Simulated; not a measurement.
# Timings for YAl3Bi2O3: PBE and r²SCAN

The system is a crystal of composition YAl3Bi2O3. A run at the r²SCAN level (9 atoms, 12×12×12 k mesh) took 83 s, on 1 thread of an AMD EPYC 9R45 (Zen 5).

Starting cell: 9 atoms, space group R32, edges of 6.669 Å, angles of 50°, 17.78 Å³ per atom. Relaxation of cell and atoms, run with an electronic-structure code. Settings: plane waves to 420 eV with PAW; a 6×6×6 k mesh; no spin polarisation. PBE took 2.8 min on 1 thread of an AMD EPYC 9R45 (Zen 5). Result: relaxed volume 21.70 Å³/atom, gap 0.56 eV.

Another cell: 9 atoms, space group R32, edges of 8.507 Å, angles of 36.5°, 21.70 Å³ per atom. Single point with forces and stress, run with an electronic-structure code. Settings: plane waves to 500 eV with PAW; a 12×12×12 k mesh; no spin polarisation. r²SCAN took 83 s on 1 thread of an AMD EPYC 9R45 (Zen 5). Result: gap 0.85 eV, pressure −2.2 GPa, largest force 0.229 eV/Å.

The r²SCAN run was launched with `dft run input.yaml --threads 1 --pin off --max-ram 2560MiB --backend cpu --events-out ev --progress --plain --runs-dir out`.

Times are wall-clock times, each measured once on a shared host, where other jobs can slow it. The program was a development build of December 2026, and later builds may differ in speed. Gaps are read on the k mesh, which can miss the band edges. The results hold for the settings shown, and need not be converged.
